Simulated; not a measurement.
# Cu2H2O2: results and run times by method

Cu2H2O2 has 6 atoms, and is taken here as neutral and with spin multiplicity 3, which need not be its ground state. A run at the PBE0-D4/def2-TZVP level (164 basis functions) took 29 s, on 2 threads of an Arm Neoverse V2.

Neighbour distances: Cu–Cu 2.26 Å, Cu–O 1.99 Å, O–H 0.98 Å. Single points, run with an electronic-structure code. Settings: def2-TZVP (164 functions); unrestricted; no search from other starts. Each run used 2 threads of an Arm Neoverse V2.
- PBE-D4 (started from an earlier run): 7.5 s; energy −3432.11028 hartree
- r²SCAN-D4 (started from an earlier run): 35 s; energy −3432.64769 hartree
- PBE0-D4: 29 s; energy −3432.07217 hartree

No ratio to PBE-D4 is drawn for r²SCAN-D4 or PBE0-D4, because of different settings or a start from an earlier run.

The PBE0-D4 run was launched with `dft run in.yaml --threads 2 --pin off --events-out ev --progress --plain --max-ram 4352MiB`.

Times are wall-clock times, each measured once on a host shared with other jobs, which makes it rough. The program was a development build of December 2026, and later builds may differ in speed. Results belong to these settings; their convergence is not shown here.
